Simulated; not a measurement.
# The cost of calculations on NbInO3

The system is a crystal of composition NbInO3. A run at the r²SCAN level (5 atoms, 8×8×6 k mesh) finished in 31 s, on 1 thread of an Arm Neoverse V1. Every run below took under five minutes.

Cell: 5 atoms, space group P4mm, edges of 3.851, 3.851 and 5.685 Å, angles of 90°, 16.86 Å³ per atom. Single points with forces and stress, computed with an electronic-structure code. Settings: an 8×8×6 k mesh; no spin polarisation. Each run used 1 thread of an Arm Neoverse V1.

| Method | Basis | Gap (eV) | Pressure (GPa) | Largest force (eV/Å) | Wall time | Notes |
| --- | --- | --- | --- | --- | --- | --- |
| PBE | PAW, 420 eV | 1.00 | 0.0 | 0.004 | 1.7 min | also bands on a path, DOS, Bader charges, populations and fields on a grid |
| r²SCAN | PAW, 500 eV | 1.22 | −3.0 | 0.441 | 31 s |  |

No cost ratio is given, since the runs differ in settings.

The r²SCAN run was launched with `dft run input.yaml --threads 1 --pin off --max-ram 2560MiB --backend cpu --events-out ev --progress --plain --runs-dir out`.

Each time is the wall time of a single run on a shared host, where other jobs can slow it. The times of the program are those of a development build of December 2026. Gaps are read on the k mesh, which can miss the band edges. Results belong to these settings; their convergence is not shown here.
